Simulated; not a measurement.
# The cost of calculations on C6H10Zr

C6H10Zr has 17 atoms, and is taken here with a charge of −1 and with spin multiplicity 2. A run at the PBE0-D4/def2-TZVPD level (352 basis functions) finished in 7.0 s, on one NVIDIA H100 GPU and 2 threads of an AMD EPYC 7R13 (Zen 3). Every run below took under a minute.

Neighbour distances: Zr–C 2.47 to 2.49 Å, C–C 1.42 to 1.50 Å, Zr–H 1.87 to 1.88 Å, C–H 1.10 to 1.11 Å. Single points, run with an electronic-structure code. Settings: unrestricted; core potential.

| Method | Basis | Energy (hartree) | Wall time | Hardware | Notes |
| --- | --- | --- | --- | --- | --- |
| PBE-D4 | def2-TZVPD (352 functions) | −281.48393 | 4.8 s | 1 × NVIDIA H100 + 2 threads, AMD EPYC 7R13 (Zen 3) | no search from other starts; started from an earlier run |
| LC-ωPBE | def2-SVP (165 functions) | −281.36959 | 40 s | 2 threads, AMD EPYC 7R13 (Zen 3) | density fitting |
| LC-ωPBE | def2-TZVPD (352 functions) | −281.62806 | 9.0 s | 1 × NVIDIA H100 + 2 threads, AMD EPYC 7R13 (Zen 3) | no search from other starts; started from an earlier run |
| PBE0-D4 | def2-TZVPD (352 functions) | −281.49047 | 7.0 s | 1 × NVIDIA H100 + 2 threads, AMD EPYC 7R13 (Zen 3) | no search from other starts |

No ratio to PBE-D4/def2-TZVPD is drawn for LC-ωPBE/def2-SVP, LC-ωPBE/def2-TZVPD or PBE0-D4/def2-TZVPD, because of different hardware or settings or a start from an earlier run. The highest filled level lies above zero in at least one run, where the extra charge is then held only by the finite basis.

The PBE0-D4/def2-TZVPD run was launched with `dft run in.yaml --threads 2 --pin off --events-out ev --progress --plain --max-ram 20480MiB --backend cuda --devices 0, --max-vram 18GiB`.

Times are wall-clock times, each measured once on a shared host, where other jobs can slow it. Other jobs may have used the GPU too. The program was a development build of December 2026, and later builds may differ in speed. Unless noted, its times include a search for a lower state from other starts. The results hold for the settings shown, and need not be converged.
